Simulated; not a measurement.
# Ta2O5: results and run times by method

The system is a crystal of composition Ta2O5. A run at the HSE06 level (14 atoms, 4×2×4 k mesh) took 74 s, on one NVIDIA H100 GPU and 2 threads of an AMD EPYC 7R13 (Zen 3). Every run below took under five minutes.

Cell: 14 atoms, space group Pmmn, edges of 3.836, 13.003 and 3.876 Å, angles of 90°, 13.81 Å³ per atom. Single points with forces, stress and bands on a path, computed with an electronic-structure code. Settings: no spin polarisation. Each one ran with one NVIDIA H100 GPU and 2 threads of an AMD EPYC 7R13 (Zen 3).

| Method | Basis | k mesh | Gap (eV) | Pressure (GPa) | Largest force (eV/Å) | Wall time | Notes |
| --- | --- | --- | --- | --- | --- | --- | --- |
| PBE | PAW, 420 eV | 6×2×6 | 2.44 | 5.2 | 0.146 | 19 s | also fields on a grid |
| r²SCAN | PAW, 500 eV | 6×2×6 | 2.87 | 0.0 | 0.001 | 5.2 s |  |
| HSE06 | PAW, 420 eV | 4×2×4 | 3.85 | −1.0 | 0.129 | 74 s |  |
| PBE0 | PAW, 420 eV | 4×2×4 | 4.61 | −1.0 | 0.128 | 57 s |  |

No ratio to PBE is drawn for r²SCAN, HSE06 or PBE0, since the runs differ in settings.

Starting cell: 14 atoms, space group Pmmn, edges of 3.864, 13.105 and 3.909 Å, angles of 90°, 14.14 Å³ per atom. Relaxations of cell and atoms, computed with an electronic-structure code. Settings: a 6×2×6 k mesh; no spin polarisation. Each run used one NVIDIA H100 GPU and 2 threads of an AMD EPYC 7R13 (Zen 3).

| Method | Basis | Relaxed volume (Å³/atom) | Gap (eV) | Wall time | Notes |
| --- | --- | --- | --- | --- | --- |
| PBEsol | PAW, 420 eV | 13.78 | 2.28 | 8.2 s |  |
| r²SCAN | PAW, 500 eV | 13.81 | 2.87 | 32 s | also fields on a grid |

No cost ratio is given, since the runs differ in settings.

Times are wall-clock times, each measured once on a host shared with other jobs, which makes it rough. Other jobs may have used the GPU too. The program was a development build of December 2026, and later builds may differ in speed. Gaps are read on the k mesh, which can miss the band edges. The results hold for the settings shown, and need not be converged.
